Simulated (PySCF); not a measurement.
# C7H8FN at 2 levels of theory: results, times and hardware

C7H8FN (SMILES CNc1ccc(F)cc1) has 17 atoms, and is taken here as neutral and with spin multiplicity 1. A TDDFT calculation at the PBE0/def2-SVPD level (247 basis functions) needed 23 s in PySCF, on 1 thread of an AMD EPYC 9R45 (Zen 5). Every run below took under a minute.

Neighbour distances include: C–F 1.36 Å, C–N 1.38 to 1.44 Å, C–C 1.38 to 1.40 Å, N–H 1.01 Å. TDDFT calculations with polarisability, computed with PySCF 2.14.0 (with in-house routines). Settings: density fitting. Each one ran with 1 thread of an AMD EPYC 9R45 (Zen 5).
- LC-ωPBE (pcSseg-1, 193 functions; 1 singlet): 23 s; lowest singlet excitation 4.81 eV, HOMO–LUMO gap 9.89 eV
- PBE0 (def2-SVPD, 247 functions; 6 singlets and 2 triplets): 23 s; lowest singlet excitation 4.46 eV, HOMO–LUMO gap 5.39 eV

No ratio is drawn from the two times, since the runs differ in settings.

Each time is the wall time of a single run on a host shared with other jobs, which makes it rough. The results hold for the settings shown, and need not be converged.
